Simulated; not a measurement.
# How long does PBE0 take for C3H9InO?

C3H9InO has 14 atoms, and is taken here with a charge of +1 and with spin multiplicity 2. A run at the PBE0-D4/def2-TZVP level (228 basis functions) needed 35 s, on 2 threads of an AMD EPYC 7R13 (Zen 3). Every run below took under five minutes.

Neighbour distances include: In–O 2.36 Å, C–O 1.23 Å, C–C 1.50 Å, In–H 1.73 to 1.75 Å. Single points, computed with an electronic-structure code. Settings: def2-TZVP (228 functions); unrestricted; no search from other starts; core potential. Each one ran with 2 threads of an AMD EPYC 7R13 (Zen 3).

| Method | Energy (hartree) | Wall time | Notes |
| --- | --- | --- | --- |
| PBE-D4 | −384.57013 | 10 s | started from an earlier run |
| PBE0-D4 | −384.57357 | 35 s |  |
| ωB97M-V | −384.63728 | 95 s | started from an earlier run |

No ratio to PBE-D4 is drawn for PBE0-D4 or ωB97M-V, because of different settings or a start from an earlier run.

The PBE0-D4 run was launched with `dft run in.yaml --threads 2 --pin off --events-out ev --progress --plain --max-ram 22528MiB --backend cpu`.

Each time is the wall time of a single run on a shared host, where other jobs can slow it. The program was a development build of December 2026, and later builds may differ in speed. Results belong to these settings; their convergence is not shown here.
